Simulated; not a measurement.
# What PBE and r²SCAN cost for Rb

The system is a crystal of composition Rb. A run at the r²SCAN level (2 atoms, 6×6×6 k mesh) took 24 s, on 1 thread of an Arm Neoverse N1.

Cell: 2 atoms, space group I4_1/amd, edges of 9.131 Å, angles of 149.8°, 149.8° and 43.2°, 96.08 Å³ per atom. Single points with forces and stress, computed with an electronic-structure code. Settings: no spin polarisation.
- LDA (plane waves to 420 eV with PAW; 12×12×12 mesh; also analysis of states): 2.1 min on 1 thread of an Intel Xeon Platinum 8259CL (Cascade Lake); no gap, pressure −0.4 GPa
- PBE (plane waves to 420 eV with PAW; 8×8×8 mesh): 4.4 s on 2 threads of an Intel Xeon at 2.7 GHz; no gap, pressure 0.0 GPa
- r²SCAN (plane waves to 520 eV with PAW; 6×6×6 mesh): 24 s on 1 thread of an Arm Neoverse N1; no gap, pressure 0.0 GPa

No ratio to PBE is drawn for r²SCAN, since the runs differ in hardware and settings.

The r²SCAN run was launched with `dft run input.yaml --threads 1 --pin off --max-ram 1536MiB --backend cpu --events-out ev --progress --plain --runs-dir out`.

Times are wall-clock times, each measured once on a shared host, where other jobs can slow it. The times of the program are those of a development build of December 2026. The results hold for the settings shown, and need not be converged.
